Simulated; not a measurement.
The cost of calculations on C5H12BP

C5H12BP (SMILES CC1CCCB1P) has 19 atoms, and is taken here as neutral and with spin multiplicity 1. A run at the CCSD(T)/def2-SVP level (162 basis functions) finished in 41 s, on 4 threads of an Arm Neoverse V1. Every run below took under a minute.

Neighbour distances include: B–P 1.90 Å, C–C 1.52 to 1.54 Å, B–C 1.58 Å, P–H 1.42 Å. Single points, run with an electronic-structure code. Hardware for each run: 4 threads of an Arm Neoverse V1.

Method   Basis                       Energy (hartree)  Correlation energy (hartree)  Wall time  Notes
MP2      def2-TZVPP (396 functions)  −562.95819        −1.11684                      12 s       11 frozen orbitals
CCSD(T)  def2-SVP (162 functions)    −562.52540        −1.03509                      41 s       11 frozen orbitals

No ratio is drawn from the two times, since the runs differ in settings.

Another geometry was used too. Neighbour distances include: B–P 1.87 Å, C–C 1.53 to 1.54 Å, B–C 1.58 to 1.59 Å, P–H 1.38 Å. Single point, computed with an electronic-structure code. Settings: def2-SVP (162 functions); no search from other starts. r²SCAN-D4 took 2.5 s on 4 threads of an Arm Neoverse V1. Result: energy −563.52648 hartree.

The CCSD(T)/def2-SVP run was launched with:
    dft run input.yaml --threads 4 --pin off --max-ram 7830MiB --events-out events.jsonl --progress --plain --runs-dir runs

Each time is the wall time of a single run on a shared host, where other jobs can slow it. The times of the program are those of a development build of December 2026. Unless noted, its times include a search for a lower state from other starts. Results belong to these settings; their convergence is not shown here.
